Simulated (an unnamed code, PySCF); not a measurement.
# What MP2 cost for C2H7GeNO

C2H7GeNO (SMILES C[NH][GeH2][CH]=O) has 12 atoms, and is taken here as neutral and with spin multiplicity 1. A run at the MP2/def2-QZVP level (513 basis functions) finished in 73 s in the unnamed code, on 4 threads of an Intel Xeon at 2.5 GHz (Skylake/Cascade Lake).

Neighbour distances include: Ge–N 1.82 Å, Ge–C 2.00 Å, C–O 1.20 Å, C–N 1.45 Å. NMR calculation with field gradients, computed with PySCF 2.14.0 (with in-house routines). Settings: pcSseg-1 (144 functions); density fitting; PBE0. Result: mean C shielding 48.4 ppm, mean H shielding 27.36 ppm, HOMO–LUMO gap 5.32 eV.

Another geometry was used too. Neighbour distances include: Ge–N 1.81 Å, Ge–C 2.00 Å, C–O 1.20 Å, C–N 1.46 Å. Single point, run with the unnamed code. Settings: def2-QZVP (513 functions). MP2 (13 frozen orbitals) took 73 s on 4 threads of an Intel Xeon at 2.5 GHz (Skylake/Cascade Lake). Result: energy −2285.74534 hartree, correlation energy −1.14855 hartree.

The MP2/def2-QZVP run was launched with `dft run input.yaml --threads 4 --pin off --max-ram 10800MiB --backend cpu --events-out ev --progress --plain --runs-dir out`.

Each time is the wall time of a single run on a shared host, where other jobs can slow it. The times of the unnamed code are those of a development build of December 2026. Unless noted, its times include a search for a lower state from other starts. Results belong to these settings; their convergence is not shown here.
